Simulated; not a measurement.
HfMo3Si4: results and run times by method

The system is a crystal of composition HfMo3Si4. A run at the r²SCAN level (8 atoms, 10×10×4 k mesh) took 47 s, on 1 thread of an Intel Xeon Platinum 8488C (Sapphire Rapids). Every run below took under a minute.

Cell: 8 atoms, space group P4/mmm, edges of 3.241, 3.241 and 11.351 Å, angles of 90°, 14.90 Å³ per atom. Single points with forces and stress, computed with an electronic-structure code. Settings: no spin polarisation. Each run used 1 thread of an Intel Xeon Platinum 8488C (Sapphire Rapids).

Method  Basis        k mesh   Gap (eV)  Pressure (GPa)  Largest force (eV/Å)  Wall time
PBE     PAW, 420 eV  6×6×2    none      0.3             0.063                 6.3 s
r²SCAN  PAW, 500 eV  10×10×4  none      −2.9            0.078                 47 s

No ratio is drawn from the two times, since the runs differ in settings.

The r²SCAN run was launched with:
    dft run input.yaml --threads 1 --pin off --max-ram 2560MiB --backend cpu --events-out ev --progress --plain --runs-dir out

Times are wall-clock times, each measured once on a shared host, where other jobs can slow it. The program was a development build of December 2026, and later builds may differ in speed. The results hold for the settings shown, and need not be converged.
